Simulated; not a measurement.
# The cost of calculations on CHAlF2Si

CHAlF2Si has 6 atoms, and is taken here as neutral and with spin multiplicity 1. A run at the CCSD(T)/def2-TZVPP level (191 basis functions) finished in 67 s, on 2 threads of an Arm Neoverse V2.

Neighbour distances include: Al–Si 2.72 Å, Al–F 1.63 Å, Si–C 1.69 Å, Al–C 1.78 Å. No bond of normal length joins CAlFSi and HF, which come within 2.43 Å. Single points, computed with an electronic-structure code. Settings: def2-TZVPP (191 functions). Each run used 2 threads of an Arm Neoverse V2.

| Method | Energy (hartree) | Correlation energy (hartree) | HOMO–LUMO gap (eV) | Wall time | Notes |
| --- | --- | --- | --- | --- | --- |
| PBE-D4 | −769.89306 | – | – | 2.0 s |  |
| r²SCAN-D4 | −770.24562 | – | – | 4.4 s |  |
| B3LYP-D4 | −770.45418 | – | – | 2.5 s |  |
| PBE0-D4 | −769.93152 | – | 4.83 | 3.0 s |  |
| ωB97M-V | −770.31412 | – | – | 10 s |  |
| CCSD(T) | −769.14702 | −0.89258 | – | 67 s | 13 frozen orbitals |

With matching settings and hardware, r²SCAN-D4 took about 2.2 times as long as PBE-D4, ωB97M-V about 5.0 times and CCSD(T) about 33 times.

The CCSD(T) run was launched with `dft run in.yaml --threads 2 --pin off --events-out ev --progress --plain --max-ram 4352MiB`.

Times are wall-clock times, each measured once on a host shared with other jobs, which makes it rough. The program was a development build of December 2026, and later builds may differ in speed. Unless noted, its times include a search for a lower state from other starts. Results belong to these settings; their convergence is not shown here.
